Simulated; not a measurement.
# How long does HSE06 take for Al48CN46?

The system is a supercell of composition Al48CN46. A run at the HSE06 level (95 atoms, 1×1×1 shifted k mesh) needed 5.3 min, on 7 threads of an Arm Neoverse V2. Every run below took under ten minutes.

Cell: 95 atoms, edges of 9.341, 10.787 and 9.967 Å, angles of 90°, 10.57 Å³ per atom. Single point with forces, populations and analysis of states, run with an electronic-structure code. Settings: plane waves to 420 eV with PAW; a 1×1×1 shifted k mesh; no spin polarisation; symmetry off. HSE06 took 5.3 min on 7 threads of an Arm Neoverse V2. Result: gap 4.21 eV, largest force 0.204 eV/Å.

Starting cell: 95 atoms, edges of 9.341, 10.787 and 9.967 Å, angles of 90°, 10.57 Å³ per atom. Its atoms' positions may differ from those above. Relaxation of the atoms, computed with an electronic-structure code. Further output: populations. Settings: plane waves to 420 eV with PAW; a 1×1×1 shifted k mesh; no spin polarisation; symmetry off. PBEsol took 45 s on 7 threads of an Arm Neoverse V2. Result: gap 3.23 eV.

The HSE06 run was launched with `dft run in.yaml --threads 7 --pin off --max-ram 13300MiB --runs-dir r --events-out ev --progress --plain`.

Each time is the wall time of a single run on a host shared with other jobs, which makes it rough. The times of the program are those of a development build of December 2026. Gaps lie between the cell's highest filled and lowest empty level on the k mesh. The results hold for the settings shown, and need not be converged.
